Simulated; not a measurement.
# How long does CCSD(T) take for BSiF2?

BSiF2 (SMILES F[B-](F)=[Si]) has 4 atoms, and is taken here with a charge of −1 and with spin multiplicity 3, which need not be its ground state. A run at the CCSD(T)/def2-TZVPPD level (165 basis functions) finished in 37 s, on 2 threads of an Intel Xeon 6975P-C (Granite Rapids).

Neighbour distances: B–Si 2.02 Å, B–F 1.38 Å. Single points, computed with an electronic-structure code. Settings: unrestricted. Each one ran with 2 threads of an Intel Xeon 6975P-C (Granite Rapids).
- PBE0 (def2-TZVPD, 160 functions; also forces): 2.3 s; energy −513.87339 hartree
- CCSD(T) (def2-TZVPPD, 165 functions; 8 frozen orbitals): 37 s; energy −513.40980 hartree, correlation energy −0.72329 hartree

No ratio is drawn from the two times, since the runs differ in settings. The highest filled level lies above zero in at least one run, where the extra charge is then held only by the finite basis.

Another geometry was used too. Neighbour distances: B–Si 1.85 Å, B–F 1.39 to 1.40 Å. Single point, run with an electronic-structure code. Settings: def2-SVPD (90 functions); unrestricted; no search from other starts. r²SCAN-D4 took 0.94 s on 2 threads of an Intel Xeon 6975P-C (Granite Rapids). Result: energy −513.72556 hartree.

The highest filled level lies above zero in at least one run, where the extra charge is then held only by the finite basis.

The CCSD(T)/def2-TZVPPD run was launched with `dft run input.yaml --threads 2 --pin off --max-ram 4350MiB --events-out events.jsonl --progress --plain --runs-dir runs`.

Times are wall-clock times, each measured once on a shared host, where other jobs can slow it. The times of the program are those of a development build of December 2026. Unless noted, its times include a search for a lower state from other starts. Results belong to these settings; their convergence is not shown here.
